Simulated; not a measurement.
# In3Al2 at 2 levels of theory: results, times and hardware

The system is a crystal of composition In3Al2. A run at the r²SCAN level (5 atoms, 12×12×12 k mesh) finished in 63 s, on 1 thread of an Arm Neoverse V2.

Cell: 5 atoms, space group R-3m, edges of 13.029 Å, angles of 14.3°, 23.36 Å³ per atom. Single points with forces and stress, run with an electronic-structure code. Settings: a 12×12×12 k mesh; no spin polarisation. Each one ran with 1 thread of an Arm Neoverse V2.
- PBE (plane waves to 420 eV with PAW; also bands on a path, DOS, Bader charges and populations): 94 s; no gap, pressure 0.0 GPa, largest force 0.002 eV/Å
- r²SCAN (plane waves to 500 eV with PAW): 63 s; no gap, pressure −2.0 GPa, largest force 0.040 eV/Å

No cost ratio is given, since the runs differ in settings.

The r²SCAN run was launched with `dft run input.yaml --threads 1 --pin off --max-ram 2560MiB --backend cpu --events-out ev --progress --plain --runs-dir out`.

Each time is the wall time of a single run on a host shared with other jobs, which makes it rough. The times of the program are those of a development build of December 2026. The results hold for the settings shown, and need not be converged.
